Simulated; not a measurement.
The cost of calculations on InGe62

The system is a supercell of composition InGe62 with a charge of +1 per cell. A run at the HSE06 level (63 atoms, 1×1×1 shifted k mesh) took 67 s, on one NVIDIA H100 GPU and 4 threads of an AMD EPYC 7R13 (Zen 3). Every run below took under five minutes.

Cell: 63 atoms, edges of 11.351 Å, angles of 90°, 23.22 Å³ per atom. Single point with forces, populations and analysis of states, computed with an electronic-structure code. Settings: plane waves to 420 eV with PAW; a 1×1×1 shifted k mesh; no spin polarisation; symmetry off. HSE06 took 67 s on one NVIDIA H100 GPU and 4 threads of an AMD EPYC 7R13 (Zen 3). Result: largest force 0.158 eV/Å.

At one k point in this cell, the results of HSE06 may be off.

Starting cell: 63 atoms, edges of 11.351 Å, angles of 90°, 23.22 Å³ per atom. Its atoms' positions may differ from those above. Relaxation of the atoms, run with an electronic-structure code. Further output: populations. Settings: plane waves to 420 eV with PAW; a 1×1×1 shifted k mesh; no spin polarisation; symmetry off. PBEsol took 14 s on one NVIDIA H100 GPU and 4 threads of an AMD EPYC 7R13 (Zen 3). Result: gap 0.38 eV.

The HSE06 run was launched with:
    dft run in.yaml --threads 4 --pin off --max-ram 42750MiB --runs-dir r --events-out ev --progress --plain --backend cuda --devices 0, --max-vram 37GiB

Times are wall-clock times, each measured once on a host shared with other jobs, which makes it rough. Other jobs may have used the GPU too. The program was a development build of December 2026, and later builds may differ in speed. Gaps lie between the cell's highest filled and lowest empty level on the k mesh. Results belong to these settings; their convergence is not shown here.
